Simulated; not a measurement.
The cost of calculations on GaBH2ClF

GaBH2ClF (SMILES F[BH2-][Ga+][Cl]) has 6 atoms, and is taken here as neutral and with spin multiplicity 1. A run at the CCSD(T)/def2-TZVP level (159 basis functions) needed 17 s, on 2 threads of an Intel Xeon 6975P-C (Granite Rapids). Every run below took under a minute.

Neighbour distances: Ga–Cl 2.19 Å, Ga–B 2.41 Å, B–F 1.33 Å, B–H 1.22 Å. Single points, computed with an electronic-structure code. Hardware for each run: 2 threads of an Intel Xeon 6975P-C (Granite Rapids).

Method   Basis                       Energy (hartree)  Correlation energy (hartree)  HOMO–LUMO gap (eV)  Dipole (D)  Wall time  Notes
PBE0     def2-TZVPD (195 functions)  −2510.57302       –                             5.29                0.74        4.2 s      also forces
CCSD(T)  def2-TZVP (159 functions)   −2509.00100       −0.80686                      –                   –           17 s       16 frozen orbitals

No ratio is drawn from the two times, since the runs differ in settings.

Another geometry was used too. Neighbour distances: Ga–Cl 2.15 Å, Ga–B 2.46 Å, B–F 1.35 Å, B–H 1.17 Å. Single point, computed with an electronic-structure code. Settings: def2-SVP (88 functions); no search from other starts. r²SCAN-D4 took 1.1 s on 2 threads of an Intel Xeon 6975P-C (Granite Rapids). Result: energy −2510.44994 hartree, HOMO–LUMO gap 4.38 eV.

The CCSD(T)/def2-TZVP run was launched with:
    dft run input.yaml --threads 2 --pin off --max-ram 4350MiB --events-out events.jsonl --progress --plain --runs-dir runs

Times are wall-clock times, each measured once on a host shared with other jobs, which makes it rough. The times of the program are those of a development build of December 2026. Unless noted, its times include a search for a lower state from other starts. The results hold for the settings shown, and need not be converged.
